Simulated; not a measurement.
# The cost of calculations on GeSiH4SF2

GeSiH4SF2 has 9 atoms, and is taken here with a charge of −1 and with spin multiplicity 2. A run at the B2GP-PLYP/aug-cc-pVDZ level (172 basis functions) needed 37 s, on 4 threads of an Arm Neoverse V2. Every run below took under a minute.

Neighbour distances include: Ge–Si 2.37 Å, Si–S 2.12 Å, Si–F 1.59 Å, Ge–H 1.53 to 1.54 Å. Single point with forces, run with an electronic-structure code. Settings: aug-cc-pVDZ (172 functions); unrestricted. B2GP-PLYP (21 frozen orbitals) took 37 s on 4 threads of an Arm Neoverse V2. Result: energy −2965.82906 hartree.

Another geometry was used too. Neighbour distances include: Ge–Si 2.32 Å, Si–S 2.16 Å, Si–F 1.62 to 1.70 Å, Ge–H 1.53 to 1.57 Å. The geometry need not be a minimum. Single point with forces, run with an electronic-structure code. Settings: x2c-TZVPPall (250 functions); unrestricted. ωB97 took 18 s on 4 threads of an Arm Neoverse V2. Result: energy −2990.84195 hartree.

The B2GP-PLYP/aug-cc-pVDZ run was launched with `dft run in.yaml --threads 4 --pin off --events-out ev --progress --plain --max-ram 10444MiB`.

Each time is the wall time of a single run on a host shared with other jobs, which makes it rough. The program was a development build of December 2026, and later builds may differ in speed. Unless noted, its times include a search for a lower state from other starts. Results belong to these settings; their convergence is not shown here.
